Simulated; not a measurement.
# C2H4BN at 6 levels of theory: results, times and hardware

C2H4BN has 8 atoms, and is taken here as neutral and with spin multiplicity 1. A run at the CCSD(T)/def2-TZVPP level (180 basis functions) took 40 s, on 2 threads of an Arm Neoverse V1. Every run below took under a minute.

Neighbour distances include: C–N 1.37 Å, B–N 1.75 Å, B–C 1.55 Å, N–H 1.02 Å. Single points, computed with an electronic-structure code. Settings: def2-TZVPP (180 functions). Hardware for each run: 2 threads of an Arm Neoverse V1.

| Method | Energy (hartree) | Correlation energy (hartree) | HOMO–LUMO gap (eV) | Wall time | Notes |
| --- | --- | --- | --- | --- | --- |
| PBE-D4 | −157.92710 | – | – | 2.0 s |  |
| r²SCAN-D4 | −158.03188 | – | – | 3.6 s |  |
| B3LYP-D4 | −158.13854 | – | – | 2.5 s |  |
| PBE0-D4 | −157.93273 | – | 3.91 | 2.4 s |  |
| ωB97M-V | −158.05211 | – | – | 8.0 s |  |
| CCSD(T) | −157.77313 | −0.70189 | – | 40 s | 4 frozen orbitals |

On like hardware and at like settings, r²SCAN-D4 took about 1.8 times as long as PBE-D4, ωB97M-V about 4.1 times and CCSD(T) about 20 times.

The CCSD(T) run was launched with `dft run in.yaml --threads 2 --pin off --events-out ev --progress --plain --max-ram 4352MiB`.

Times are wall-clock times, each measured once on a shared host, where other jobs can slow it. The times of the program are those of a development build of December 2026. Unless noted, its times include a search for a lower state from other starts. The results hold for the settings shown, and need not be converged.
